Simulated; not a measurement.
# What PBE and PBE0 cost for NbF5

NbF5 has 6 atoms, and is taken here with a charge of −1 and with spin multiplicity 2. A run at the PBE0-D4/def2-TZVPD level (240 basis functions) needed 26 s, on 2 threads of an AMD EPYC 7R13 (Zen 3), building on an earlier run.

Neighbour distances: Nb–F 1.84 to 1.87 Å. Single points, run with an electronic-structure code. Settings: def2-TZVPD (240 functions); unrestricted; no search from other starts; core potential; started from an earlier run. Hardware for each run: 2 threads of an AMD EPYC 7R13 (Zen 3).

| Method | Energy (hartree) | Wall time |
| --- | --- | --- |
| PBE-D4 | −556.35158 | 13 s |
| r²SCAN-D4 | −556.62791 | 25 s |
| PBE0-D4 | −556.30539 | 26 s |

No ratio to PBE-D4 is drawn for r²SCAN-D4 or PBE0-D4, because of a start from an earlier run. The highest filled level lies above zero in at least one run, where the extra charge is then held only by the finite basis.

The PBE0-D4 run was launched with `dft run in.yaml --threads 2 --pin off --events-out ev --progress --plain --max-ram 32768MiB --backend cpu`.

Times are wall-clock times, each measured once on a shared host, where other jobs can slow it. The program was a development build of December 2026, and later builds may differ in speed. Results belong to these settings; their convergence is not shown here.
